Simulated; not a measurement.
The cost of calculations on CHBClF

CHBClF (SMILES FB[C]Cl) has 5 atoms, and is taken here as neutral and with spin multiplicity 1. A run at the r²SCAN-D4/def2-SVP level (65 basis functions) finished in 3.9 s, on 2 threads of an AMD EPYC (Zen 3).

Neighbour distances: C–Cl 1.61 Å, B–F 1.33 Å, B–C 1.40 Å, B–H 1.19 Å. Single points, run with an electronic-structure code. Each one ran with 2 threads of an AMD EPYC (Zen 3).

Method     Basis                    Energy (hartree)  Wall time  Notes
r²SCAN-D4  def2-SVP (65 functions)  −623.13622        3.9 s      no search from other starts
HF         STO-3G (25 functions)    −614.85826        0.60 s

No cost ratio is given, since the runs differ in settings.

The r²SCAN-D4/def2-SVP run was launched with:
    dft run input.yaml --threads 2 --pin off --max-ram 4350MiB --events-out events.jsonl --progress --plain --runs-dir runs

Times are wall-clock times, each measured once on a host shared with other jobs, which makes it rough. The program was a development build of December 2026, and later builds may differ in speed. Unless noted, its times include a search for a lower state from other starts. Results belong to these settings; their convergence is not shown here.
